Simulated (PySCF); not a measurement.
# NaH2F2: results and run times by method

NaH2F2 has 5 atoms, and is taken here with a charge of +1 and with spin multiplicity 1. An NMR calculation at the PBE0/pcSseg-2 level (128 basis functions) finished in 5.7 s in PySCF, on 1 thread of an Arm Neoverse V1. Every run below took under ten seconds.

Neighbour distances: Na–F 2.19 Å, F–H 0.93 Å. TDDFT calculation with polarisability, run with PySCF 2.14.0 (with in-house routines). Settings: def2-SVPD (80 functions); density fitting. CAM-B3LYP (6 singlets and 2 triplets) took 3.3 s on 1 thread of an Arm Neoverse V1. Result: lowest singlet excitation 10.86 eV, HOMO–LUMO gap 14.56 eV.

The geometry is the same as above. NMR calculation with field gradients, computed with PySCF 2.14.0 (with in-house routines). Settings: pcSseg-2 (128 functions); density fitting. PBE0 took 5.7 s on 1 thread of an Arm Neoverse V1. Result: mean H shielding 26.12 ppm, HOMO–LUMO gap 12.30 eV.

Each time is the wall time of a single run on a shared host, where other jobs can slow it. Results belong to these settings; their convergence is not shown here.
